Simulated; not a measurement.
# Timings for TaO: PBE, CCSDTQ and more

TaO has 2 atoms, and is taken here with a charge of +1 and with spin multiplicity 1. A run at the CCSDTQ/def2-SVP level (46 basis functions) finished in 18 s, on one NVIDIA H100 GPU and 2 threads of an AMD EPYC 7R13 (Zen 3). Every run below took under a minute.

Neighbour distances: Ta–O 1.65 Å. Single points, run with an electronic-structure code. Settings: core potential.

| Method | Basis | Energy (hartree) | Correlation energy (hartree) | Wall time | Hardware | Notes |
| --- | --- | --- | --- | --- | --- | --- |
| PBE | def2-TZVPP (87 functions) | −131.89658 | – | 17 s | 1 thread, AMD EPYC 7R13 (Zen 3) | unrestricted |
| r²SCAN | def2-TZVPP (87 functions) | −131.93093 | – | 17 s | 1 thread, AMD EPYC 7R13 (Zen 3) | unrestricted; also forces |
| HF | def2-TZVPP (87 functions) | −130.99062 | – | 4.5 s | 1 thread, AMD EPYC 7R13 (Zen 3) | unrestricted |
| B3LYP | def2-TZVPP (87 functions) | −131.95333 | – | 11 s | 1 thread, AMD EPYC 7R13 (Zen 3) | unrestricted |
| PBE0 | def2-TZVPP (87 functions) | −131.84062 | – | 5.5 s | 1 thread, AMD EPYC 7R13 (Zen 3) | unrestricted; also forces |
| ωB97X-V | def2-TZVPP (87 functions) | −131.86510 | – | 24 s | 1 thread, AMD EPYC 7R13 (Zen 3) | unrestricted |
| B2PLYP | def2-TZVPP (87 functions) | −131.71827 | – | 8.5 s | 1 thread, AMD EPYC 7R13 (Zen 3) | 5 frozen orbitals; unrestricted |
| RPA@PBE | def2-TZVPP (87 functions) | −131.49632 | −0.53930 | 17 s | 1 thread, AMD EPYC 7R13 (Zen 3) | 5 frozen orbitals; unrestricted |
| CCSD(T) | def2-TZVPP (87 functions) | −131.34203 | −0.39630 | 9.5 s | 1 thread, AMD EPYC 7R13 (Zen 3) | 5 frozen orbitals; also forces |
| CCSDT(Q) | def2-TZVPP (87 functions) | −131.34303 | −0.39730 | 9.5 s | 1 × NVIDIA H100 + 2 threads, AMD EPYC 7R13 (Zen 3) | 5 frozen orbitals |
| CCSDTQ | def2-SVP (46 functions) | −131.17050 | −0.33875 | 18 s | 1 × NVIDIA H100 + 2 threads, AMD EPYC 7R13 (Zen 3) | 5 frozen orbitals |

No ratio to PBE/def2-TZVPP is drawn for the higher levels, because of different hardware or settings or searches for a lower state. ⟨S²⟩ of the unrestricted determinant reaches 1.01, against 0.00 for a pure spin state. CCSDT(Q)/def2-TZVPP lies 1.00 millihartree below CCSD(T)/def2-TZVPP.

The CCSDTQ/def2-SVP run was launched with `dft run in.yaml --threads 2 --pin off --events-out ev --progress --plain --max-ram 24576MiB --backend cuda --devices 0, --max-vram 18GiB`.

Times are wall-clock times, each measured once on a host shared with other jobs, which makes it rough. Other jobs may have used the GPU too. The times of the program are those of a development build of December 2026. Unless noted, its times include a search for a lower state from other starts. The results hold for the settings shown, and need not be converged.
